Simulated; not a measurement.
# CHBr2F at 3 levels of theory: results, times and hardware

CHBr2F has 5 atoms, and is taken here as neutral and with spin multiplicity 1. A run at the CCSD(T)/def2-TZVP level (164 basis functions) needed 40 s, on 2 threads of an Intel Xeon 6975P-C (Granite Rapids). Every run below took under a minute.

Neighbour distances: Br–Br 2.75 Å, C–Br 2.16 Å, C–F 1.24 Å, Br–H 1.52 Å. Single points, computed with an electronic-structure code. Each run used 2 threads of an Intel Xeon 6975P-C (Granite Rapids).

| Method | Basis | Energy (hartree) | Correlation energy (hartree) | HOMO–LUMO gap (eV) | Dipole (D) | Wall time | Notes |
| --- | --- | --- | --- | --- | --- | --- | --- |
| PBE0 | def2-TZVPD (200 functions) | −5285.99163 | – | 2.26 | 6.22 | 6.0 s | also forces |
| CCSD(T) | def2-TZVP (164 functions) | −5283.58221 | −1.02227 | – | – | 40 s | 20 frozen orbitals |

No cost ratio is given, since the runs differ in settings.

Another geometry was used too. Neighbour distances: Br–Br 2.82 Å, C–Br 1.95 Å, C–F 1.28 Å, Br–H 1.48 Å. Single point, computed with an electronic-structure code. Settings: def2-SVP (97 functions); no search from other starts. r²SCAN-D4 took 1.4 s on 2 threads of an Intel Xeon 6975P-C (Granite Rapids). Result: energy −5285.84978 hartree.

The CCSD(T)/def2-TZVP run was launched with `dft run input.yaml --threads 2 --pin off --max-ram 4350MiB --events-out events.jsonl --progress --plain --runs-dir runs`.

Each time is the wall time of a single run on a shared host, where other jobs can slow it. The program was a development build of December 2026, and later builds may differ in speed. Unless noted, its times include a search for a lower state from other starts. The results hold for the settings shown, and need not be converged.
